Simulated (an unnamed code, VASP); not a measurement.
# What PBE and G₀W₀+BSE@PBE cost for CuI

The system is a crystal of composition CuI. A run at the G₀W₀+BSE@PBE level (4 atoms, 4×4×2 k mesh) finished in 10 min in VASP, with 1 MPI rank on an Intel Xeon 6975P-C (Granite Rapids).

Cell: 4 atoms, space group P6_3mc, edges of 4.310, 4.310 and 7.090 Å, angles of 90°, 90° and 120°, 28.51 Å³ per atom. Single points, run with VASP 6.6.1. Settings: no spin polarisation.

| Method | Basis | k mesh | Gap (eV) | Lowest direct exciton (eV) | Pressure (GPa) | Largest force (eV/Å) | Wall time | Hardware | Notes |
| --- | --- | --- | --- | --- | --- | --- | --- | --- | --- |
| PBE | PAW (Cu_GW, I_GW), 500 eV | 4×4×2 | 1.09 | – | −0.5 | 0.159 | 16 s | 1 MPI rank, Intel Xeon 6975P-C (Granite Rapids) | also forces and stress |
| r²SCAN | PAW (Cu, I), 520 eV | 8×8×4 | 1.59 | – | −1.5 | 0.140 | 13 min | 1 MPI rank, Intel Xeon Platinum 8259CL (Cascade Lake) | also forces, stress and bands on a path |
| G₀W₀@PBE | PAW (Cu_GW, I_GW), 450 eV | 4×4×2 | 2.20 | – | – | – | 8.5 min | 1 MPI rank, Intel Xeon 6975P-C (Granite Rapids) | 401 bands; screening to 100 eV; PRECFOCK = Fast |
| evGW@PBE | PAW (Cu_GW, I_GW), 450 eV | 3×3×2 | 2.75 | – | – | – | 22 min | 1 MPI rank, Intel Xeon 6975P-C (Granite Rapids) | 522 bands; screening to 120 eV; 4 iterations; PRECFOCK = Fast |
| evGW₀@PBEsol | PAW (Cu_GW, I_GW), 500 eV | 4×4×2 | 2.48 | – | – | – | 42 min | 1 MPI rank, AMD EPYC 7R13 (Zen 3) | 217 bands; screening to 120 eV; 4 iterations; PRECFOCK = Fast |
| G₀W₀+BSE@PBE | PAW (Cu_GW, I_GW), 500 eV | 4×4×2 | 2.16 | 1.82 | – | – | 10 min | 1 MPI rank, Intel Xeon 6975P-C (Granite Rapids) | 217 bands; screening to 120 eV; BSE over 4 filled and 6 empty bands; PRECFOCK = Fast in GW |

No ratio to PBE is drawn for the higher levels, since the runs differ in hardware or settings. The 2.20 eV of G₀W₀@PBE is a quasiparticle gap; its starting point has 1.09 eV. The exciton of G₀W₀+BSE@PBE is to be compared with that run's direct quasiparticle gap of 2.16 eV. Of the 10 min for G₀W₀+BSE@PBE, the GW step itself took 5.7 min and the BSE step took 9.7 s. A busy host probably lengthened the run of evGW@PBE.

Another cell: 4 atoms, space group P6_3mc, edges of 4.247, 4.247 and 7.000 Å, angles of 90°, 90° and 120°, 27.33 Å³ per atom. Single points with forces, stress and bands on a path, run with the unnamed code. Settings: no spin polarisation.

| Method | Basis | k mesh | Gap (eV) | Pressure (GPa) | Largest force (eV/Å) | Hardware | Notes |
| --- | --- | --- | --- | --- | --- | --- | --- |
| PBE | PAW, 420 eV | 12×12×4 | 1.21 | 1.1 | 0.003 | 2 threads, AMD EPYC 7R13 (Zen 3) |  |
| r²SCAN | PAW, 500 eV | 12×12×4 | 1.71 | 0.0 | 0.003 | 2 threads, AMD EPYC 7R13 (Zen 3) |  |
| HF | PAW, 420 eV | 6×6×4 | 9.92 | 10.1 | 0.013 | 1 × NVIDIA H100 + 2 threads, AMD EPYC 7R13 (Zen 3) |  |
| HSE06 | PAW, 420 eV | 6×6×4 | 2.71 | 1.4 | 0.001 | 1 × NVIDIA H100 + 2 threads, AMD EPYC 7R13 (Zen 3) | also fields on a grid |

No ratio to PBE is drawn for r²SCAN or HSE06, since the runs differ in hardware or settings.

Starting cell: 4 atoms, space group P6_3mc, edges of 4.310, 4.310 and 7.090 Å, angles of 90°, 90° and 120°, 28.51 Å³ per atom. Relaxations of cell and atoms, run with the unnamed code. Settings: a 12×12×6 k mesh; no spin polarisation.

| Method | Basis | Relaxed volume (Å³/atom) | Gap (eV) | Hardware |
| --- | --- | --- | --- | --- |
| PBEsol | PAW, 420 eV | 26.18 | 1.22 | 1 thread, Intel Xeon Platinum 8488C (Sapphire Rapids) |
| r²SCAN | PAW, 500 eV | 27.33 | 1.72 | 1 thread, Intel Xeon 6975P-C (Granite Rapids) |

Starting cell: 4 atoms, space group P6_3mc, edges of 4.247, 4.247 and 7.000 Å, angles of 90°, 90° and 120°, 27.33 Å³ per atom. Relaxation of cell and atoms, run with the unnamed code. Settings: plane waves to 420 eV with PAW; a 6×6×2 k mesh; no spin polarisation; HSE06 on one NVIDIA H100 GPU and 2 threads of an AMD EPYC 7R13 (Zen 3). Result: relaxed volume 28.29 Å³/atom, gap 2.64 eV.

Each step of the G₀W₀+BSE@PBE run was launched with `mpirun -np 1 vasp_std > vasp.out`.

Each time is the wall time of a single run on a shared host, where other jobs can slow it. Gaps are read on the k mesh, which can miss the band edges. The results hold for the settings shown, and need not be converged.
